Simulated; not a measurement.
Timings for C8H7F13O3Si: PBE and PBE0

C8H7F13O3Si has 32 atoms, and is taken here with a charge of −1 and with spin multiplicity 2. A run at the PBE0-D4/def2-TZVP level (823 basis functions) finished in 9.0 s, on one NVIDIA H100 GPU and 2 threads of an AMD EPYC 7R13 (Zen 3), building on an earlier run.

Neighbour distances include: Si–O 1.64 to 1.70 Å, Si–C 1.89 Å, C–F 1.34 to 1.42 Å, C–C 1.49 to 1.57 Å. No bond of normal length joins C8H7F12O3Si and F, which come within 1.38 Å. Single points, computed with an electronic-structure code. Settings: def2-TZVP (823 functions); unrestricted; no search from other starts; density fitting; started from an earlier run. Each run used one NVIDIA H100 GPU and 2 threads of an AMD EPYC 7R13 (Zen 3).

Method   Energy (hartree)  Wall time
PBE-D4   −2121.26816       8.0 s
PBE0-D4  −2121.28177       9.0 s

No cost ratio is given, because of a start from an earlier run.

The PBE0-D4 run was launched with:
    dft run in.yaml --threads 2 --pin off --events-out ev --progress --plain --max-ram 32768MiB --backend cuda --devices 0, --max-vram 18GiB

Times are wall-clock times, each measured once on a shared host, where other jobs can slow it. Other jobs may have used the GPU too. The times of the program are those of a development build of December 2026. The results hold for the settings shown, and need not be converged.
